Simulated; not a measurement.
# How long does r²SCAN take for CH10BNSi2?

CH10BNSi2 (SMILES B[SiH2]N[SiH2]C) has 15 atoms, and is taken here as neutral and with spin multiplicity 1. A run at the r²SCAN-D4/def2-SVP level (128 basis functions) took 2.2 s, on 2 threads of an Intel Xeon Platinum 8375C (Ice Lake). Every run below took under ten seconds.

Neighbour distances include: Si–N 1.72 to 1.76 Å, Si–C 1.90 Å, B–Si 1.96 Å, Si–H 1.47 to 1.48 Å. Single points, run with an electronic-structure code. Hardware for each run: 2 threads of an Intel Xeon Platinum 8375C (Ice Lake).
- r²SCAN-D4 (def2-SVP, 128 functions; no search from other starts): 2.2 s; energy −702.29818 hartree, HOMO–LUMO gap 3.10 eV
- HF (STO-3G, 43 functions): 0.28 s; energy −692.55981 hartree

No ratio is drawn from the two times, since the runs differ in settings.

The r²SCAN-D4/def2-SVP run was launched with `dft run input.yaml --threads 2 --pin off --max-ram 5220MiB --events-out events.jsonl --progress --plain --runs-dir runs`.

Each time is the wall time of a single run on a host shared with other jobs, which makes it rough. The times of the program are those of a development build of December 2026. Unless noted, its times include a search for a lower state from other starts. The results hold for the settings shown, and need not be converged.
